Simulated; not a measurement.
# Re4 at 8 levels of theory: results, times and hardware

Re4 has 4 atoms, and is taken here as neutral and with spin multiplicity 1. A run at the RPA@PBE/def2-TZVP level (160 basis functions) finished in 11 s, on 2 threads of an Intel Xeon Platinum 8375C (Ice Lake), building on an earlier run.

Neighbour distances: Re–Re 2.26 to 3.20 Å. Single points, run with an electronic-structure code. Settings: def2-TZVP (160 functions); no search from other starts; core potential; started from an earlier run. Hardware for each run: 2 threads of an Intel Xeon Platinum 8375C (Ice Lake).

| Method | Energy (hartree) | Correlation energy (hartree) | HOMO–LUMO gap (eV) | Wall time | Notes |
| --- | --- | --- | --- | --- | --- |
| PBE-D4 | −313.31040 | – | 0.93 | 4.4 s |  |
| r²SCAN-D4 | −313.20789 | – | 1.09 | 8.5 s |  |
| HF | −309.59186 | – | 6.07 | 19 s |  |
| B3LYP-D4 | −313.14126 | – | 1.98 | 7.0 s |  |
| CAM-B3LYP-D4 | −312.70704 | – | 3.83 | 9.5 s |  |
| ωB97M-V | −312.51770 | – | 5.19 | 80 s |  |
| PBE-QIDH | −312.58798 | – | – | 20 s | no frozen orbitals |
| RPA@PBE | −312.00853 | −2.50784 | – | 11 s | no frozen orbitals |

No ratio to PBE-D4 is drawn for the higher levels, because of a start from an earlier run.

The RPA@PBE run was launched with `dft run in.yaml --threads 2 --pin off --events-out ev --progress --plain --max-ram 4352MiB`.

Times are wall-clock times, each measured once on a host shared with other jobs, which makes it rough. The times of the program are those of a development build of December 2026. Results belong to these settings; their convergence is not shown here.
